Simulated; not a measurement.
What PBE and HSE06 cost for NaB18N18

The system is a supercell of composition NaB18N18. A run at the HSE06 level (37 atoms, 1×1×1 shifted k mesh) finished in 33 s, on 8 threads of an Arm Neoverse V1, building on an earlier run. Every run below took under a minute.

Cell: 37 atoms, edges of 7.465, 7.465 and 6.495 Å, angles of 90°, 90° and 120°, 8.47 Å³ per atom. Single points with forces, computed with an electronic-structure code. Settings: a 1×1×1 shifted k mesh; spin-polarised; total moment held.

Method  Basis                         Gap (eV)  Largest force (eV/Å)  Net moment (μB)  Wall time  Hardware                                            Notes
PBE     PAW (an earlier set), 550 eV  0.82      0.016                 1.00             4.4 s      8 threads, Arm Neoverse V1
r²SCAN  PAW (an earlier set), 500 eV  1.44      0.233                 1.00             7.4 s      8 threads, Arm Neoverse V1
HSE06   PAW (an earlier set), 420 eV  2.03      0.299                 1.00             33 s       8 threads, Arm Neoverse V1                          started from an earlier run; also populations, field gradients and analysis of states
HSE06   PAW (an earlier set), 420 eV  2.03      0.299                 1.00             32 s       1 × NVIDIA H100 + 2 threads, AMD EPYC 7R13 (Zen 3)  started from an earlier run; also populations, field gradients and analysis of states

No ratio to PBE is drawn for r²SCAN, HSE06 (CPU) or HSE06 (GPU), since the runs differ in hardware or settings.

The HSE06 (CPU) run was launched with:
    dft run input.yaml --threads 8 --pin off --max-ram 18841MiB --backend cpu --events-out ev --progress --plain --runs-dir out

Times are wall-clock times, each measured once on a shared host, where other jobs can slow it. Other jobs may have used the GPU too. The times of the program are those of a development build of December 2026. With spin, its times can include a search for a lower state. Gaps lie between the cell's highest filled and lowest empty level on the k mesh. The 1×1×1 mesh is coarse, and a denser one would cost more. Results belong to these settings; their convergence is not shown here.
